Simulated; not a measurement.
# How long does CCSD(T) take for GaH4O?

GaH4O (SMILES [OH2+][GaH2]) has 6 atoms, and is taken here with a charge of +1 and with spin multiplicity 1. A run at the CCSD(T)/def2-TZVPP level (135 basis functions) finished in 11 s, on 2 threads of an Arm Neoverse V2. Every run below took under a minute.

Neighbour distances: Ga–O 2.00 Å, Ga–H 1.53 Å, O–H 0.97 Å. Single points, run with an electronic-structure code. Settings: def2-TZVPP (135 functions). Hardware for each run: 2 threads of an Arm Neoverse V2.
- PBE-D4: 0.90 s; energy −2001.87855 hartree
- r²SCAN-D4: 2.2 s; energy −2002.20656 hartree
- B3LYP-D4: 1.2 s; energy −2002.31676 hartree
- PBE0-D4: 1.2 s; energy −2001.92193 hartree, HOMO–LUMO gap 8.15 eV
- ωB97M-V: 4.4 s; energy −2002.11918 hartree
- CCSD(T) (10 frozen orbitals): 11 s; energy −2000.74262 hartree, correlation energy −0.49737 hartree

At the same numerical settings on the same kind of machine, ωB97M-V took about 1.9 times as long as r²SCAN-D4, and CCSD(T) about 4.9 times.

The CCSD(T) run was launched with `dft run in.yaml --threads 2 --pin off --events-out ev --progress --plain --max-ram 4352MiB`.

Each time is the wall time of a single run on a host shared with other jobs, which makes it rough. The program was a development build of December 2026, and later builds may differ in speed. Unless noted, its times include a search for a lower state from other starts. Results belong to these settings; their convergence is not shown here.
